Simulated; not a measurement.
Timings for CH3FSZn: HF and r²SCAN

CH3FSZn has 7 atoms, and is taken here as neutral and with spin multiplicity 1. A run at the r²SCAN-D4/def2-SVP level (92 basis functions) took 3.9 s, on 2 threads of an AMD EPYC (Zen 3). Every run below took under ten seconds.

Neighbour distances: Zn–C 2.23 Å, C–S 1.66 Å, F–H 0.94 Å, C–H 1.09 Å. No bond of normal length joins CH2SZn and HF, which come within 2.65 Å. Single points, run with an electronic-structure code. Each run used 2 threads of an AMD EPYC (Zen 3).

Method     Basis                    Energy (hartree)  Wall time  Notes
r²SCAN-D4  def2-SVP (92 functions)  −2316.67532       3.9 s      no search from other starts
HF         STO-3G (40 functions)    −2287.42457       6.9 s

No cost ratio is given, since the runs differ in settings.

The r²SCAN-D4/def2-SVP run was launched with:
    dft run input.yaml --threads 2 --pin off --max-ram 4350MiB --events-out events.jsonl --progress --plain --runs-dir runs

Each time is the wall time of a single run on a shared host, where other jobs can slow it. The times of the program are those of a development build of December 2026. Unless noted, its times include a search for a lower state from other starts. Results belong to these settings; their convergence is not shown here.
